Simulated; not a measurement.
SnGe3: results and run times by method

SnGe3 has 4 atoms, and is taken here with a charge of +1 and with spin multiplicity 4, which need not be its ground state. A run at the CCSD(T)/def2-SVP level (122 basis functions) took 60 s, on 4 threads of an Arm Neoverse V2, building on an earlier run.

Neighbour distances: Sn–Ge 2.68 to 2.87 Å, Ge–Ge 2.46 to 2.60 Å. Single points, computed with an electronic-structure code. Settings: unrestricted; no search from other starts. Hardware for each run: 4 threads of an Arm Neoverse V2.

Method     Basis                      Energy (hartree)  Correlation energy (hartree)  Wall time  Notes
PBE-D4     def2-TZVP (194 functions)  −6444.13707       –                             7.0 s      core potential; started from an earlier run
r²SCAN-D4  def2-TZVP (194 functions)  −6445.10391       –                             23 s       core potential; started from an earlier run
HF         STO-3G (81 functions)      −12118.31666      –                             2.7 s
HSE06-D4   def2-TZVP (194 functions)  −6444.28326       –                             9.5 s      core potential; started from an earlier run
PBE0-D4    def2-TZVP (194 functions)  −6444.28045       –                             12 s       core potential; started from an earlier run
ωB97X-V    def2-TZVP (194 functions)  −6444.41167       –                             30 s       core potential; started from an earlier run
MP2        def2-TZVP (194 functions)  −6440.15547       −0.94937                      13 s       31 frozen orbitals; core potential; started from an earlier run
CCSD(T)    def2-SVP (122 functions)   −6439.13229       −0.72779                      60 s       31 frozen orbitals; core potential; started from an earlier run

No ratio to PBE-D4/def2-TZVP is drawn for the higher levels, because of different settings or a start from an earlier run. ⟨S²⟩ of the unrestricted determinant reaches 4.14, against 3.75 for a pure spin state.

The CCSD(T)/def2-SVP run was launched with:
    dft run in.yaml --threads 4 --pin off --events-out ev --progress --plain --max-ram 4787MiB

Times are wall-clock times, each measured once on a shared host, where other jobs can slow it. The program was a development build of December 2026, and later builds may differ in speed. The results hold for the settings shown, and need not be converged.
